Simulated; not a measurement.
# What PBE and CCSD(T) cost for Si3H6ClF

Si3H6ClF (SMILES F[SiH](Cl)[SiH2][SiH3]) has 11 atoms, and is taken here as neutral and with spin multiplicity 1. A run at the CCSD(T)/def2-TZVPP level (283 basis functions) took 2.9 min, on 4 threads of an Arm Neoverse V2. Every run below took under five minutes.

Neighbour distances: Si–Cl 2.05 Å, Si–Si 2.34 Å, Si–F 1.60 Å, Si–H 1.48 to 1.49 Å. Single points, computed with an electronic-structure code. Hardware for each run: 4 threads of an Arm Neoverse V2.

| Method | Basis | Energy (hartree) | Correlation energy (hartree) | HOMO–LUMO gap (eV) | Dipole (D) | Wall time | Notes |
| --- | --- | --- | --- | --- | --- | --- | --- |
| PBE-D4 | def2-TZVPP (283 functions) | −1431.59357 | – | 5.35 | 1.61 | 2.6 s | also forces |
| r²SCAN-D4 | def2-TZVPP (283 functions) | −1432.17876 | – | 5.85 | 1.68 | 5.0 s | also forces |
| PBE0-D4 | def2-TZVPP (283 functions) | −1431.72075 | – | 7.31 | – | 3.7 s |  |
| ωB97M-V | def2-TZVPP (283 functions) | −1432.20075 | – | 11.07 | 1.73 | 13 s | also forces |
| ωB97X-V | def2-TZVPP (283 functions) | −1432.09018 | – | 11.59 | – | 9.0 s |  |
| B2PLYP | def2-TZVPP (283 functions) | −1431.77681 | – | – | – | 5.5 s | 21 frozen orbitals |
| MP2 | def2-QZVPP (517 functions) | −1430.36150 | −0.87942 | – | – | 23 s | 21 frozen orbitals |
| CCSD(T) | def2-TZVPP (283 functions) | −1430.34547 | −0.90803 | – | – | 2.9 min | 21 frozen orbitals |

At the same numerical settings on the same kind of machine, r²SCAN-D4/def2-TZVPP took about 2.0 times as long as PBE-D4/def2-TZVPP, and ωB97M-V/def2-TZVPP about 4.9 times. No ratio to PBE-D4/def2-TZVPP is drawn for the other higher levels, since the runs differ in settings.

The CCSD(T)/def2-TZVPP run was launched with `dft run in.yaml --threads 4 --pin off --events-out ev --progress --plain --max-ram 10444MiB`.

Times are wall-clock times, each measured once on a host shared with other jobs, which makes it rough. The times of the program are those of a development build of December 2026. Unless noted, its times include a search for a lower state from other starts. The results hold for the settings shown, and need not be converged.
